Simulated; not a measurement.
# C4H3N3O at 3 levels of theory: results, times and hardware

C4H3N3O (SMILES N#Cn1cc(O)cn1) has 11 atoms, and is taken here as neutral and with spin multiplicity 1. A run at the CCSD(T)/def2-SVP level (127 basis functions) took 36 s, on 2 threads of an Arm Neoverse V2. Every run below took under a minute.

Neighbour distances include: C–O 1.35 Å, N–N 1.36 Å, C–N 1.16 to 1.39 Å, C–C 1.38 to 1.43 Å. Single points, computed with an electronic-structure code. Hardware for each run: 2 threads of an Arm Neoverse V2.
- MP2 (def2-TZVPP, 290 functions; 8 frozen orbitals): 12 s; energy −392.93753 hartree, correlation energy −1.43820 hartree
- CCSD(T) (def2-SVP, 127 functions; 8 frozen orbitals): 36 s; energy −392.28910 hartree, correlation energy −1.24367 hartree

No ratio is drawn from the two times, since the runs differ in settings.

Another geometry was used too. Neighbour distances include: C–O 1.35 Å, N–N 1.34 Å, C–N 1.14 to 1.37 Å, C–C 1.37 to 1.42 Å. Single point, computed with an electronic-structure code. Settings: def2-SVP (127 functions); no search from other starts. r²SCAN-D4 took 2.6 s on 2 threads of an Arm Neoverse V2. Result: energy −393.12805 hartree, HOMO–LUMO gap 4.43 eV.

The CCSD(T)/def2-SVP run was launched with `dft run input.yaml --threads 2 --pin off --max-ram 5220MiB --events-out events.jsonl --progress --plain --runs-dir runs`.

Times are wall-clock times, each measured once on a host shared with other jobs, which makes it rough. The times of the program are those of a development build of December 2026. Unless noted, its times include a search for a lower state from other starts. The results hold for the settings shown, and need not be converged.
